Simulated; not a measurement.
# What PBE and CCSD(T) cost for C2H2O3

C2H2O3 (SMILES C=O.O=C=O) has 7 atoms, and is taken here as neutral and with spin multiplicity 1. A run at the CCSD(T)/def2-TZVPPD level (228 basis functions) finished in 88 s, on 4 threads of an Arm Neoverse V2. Every run below took under five minutes.

Neighbour distances: C–O 1.16 to 1.20 Å, C–H 1.11 Å. No bond of normal length joins CH2O and CO2, which come within 2.70 Å. Single points, run with an electronic-structure code. Each run used 4 threads of an Arm Neoverse V2.

| Method | Basis | Energy (hartree) | Correlation energy (hartree) | Wall time | Notes |
| --- | --- | --- | --- | --- | --- |
| BLYP-D4 | def2-TZVPPD (228 functions) | −303.19323 | – | 1.4 s |  |
| PBE-D4 | def2-TZVPPD (228 functions) | −302.90643 | – | 1.4 s |  |
| B97M-V | def2-TZVPPD (228 functions) | −303.15915 | – | 4.9 s |  |
| r²SCAN-D4 | def2-TZVPPD (228 functions) | −303.07241 | – | 2.6 s |  |
| HF | STO-3G (27 functions) | −297.41898 | – | 0.10 s |  |
| B3LYP-D4 | def2-TZVPPD (228 functions) | −303.23433 | – | 1.9 s |  |
| HSE06-D4 | def2-TZVPPD (228 functions) | −302.87941 | – | 1.9 s |  |
| ωB97M-V | def2-TZVPPD (228 functions) | −303.13873 | – | 4.7 s |  |
| B2PLYP | def2-TZVPPD (228 functions) | −303.02576 | – | 3.4 s | 5 frozen orbitals |
| MP2 | def2-QZVPPD (390 functions) | −302.71894 | −1.06819 | 11 s | 5 frozen orbitals |
| CCSD(T) | def2-TZVPPD (228 functions) | −302.68192 | −1.04368 | 88 s | 5 frozen orbitals |

On like hardware and at like settings, ωB97M-V/def2-TZVPPD took about 3.4 times as long as PBE-D4/def2-TZVPPD, B2PLYP/def2-TZVPPD about 2.4 times and CCSD(T)/def2-TZVPPD about 63 times. No ratio to PBE-D4/def2-TZVPPD is drawn for MP2/def2-QZVPPD, since the runs differ in settings.

The CCSD(T)/def2-TZVPPD run was launched with `dft run in.yaml --threads 4 --pin off --events-out ev --progress --plain --max-ram 9574MiB`.

Times are wall-clock times, each measured once on a host shared with other jobs, which makes it rough. The times of the program are those of a development build of December 2026. Unless noted, its times include a search for a lower state from other starts. The results hold for the settings shown, and need not be converged.
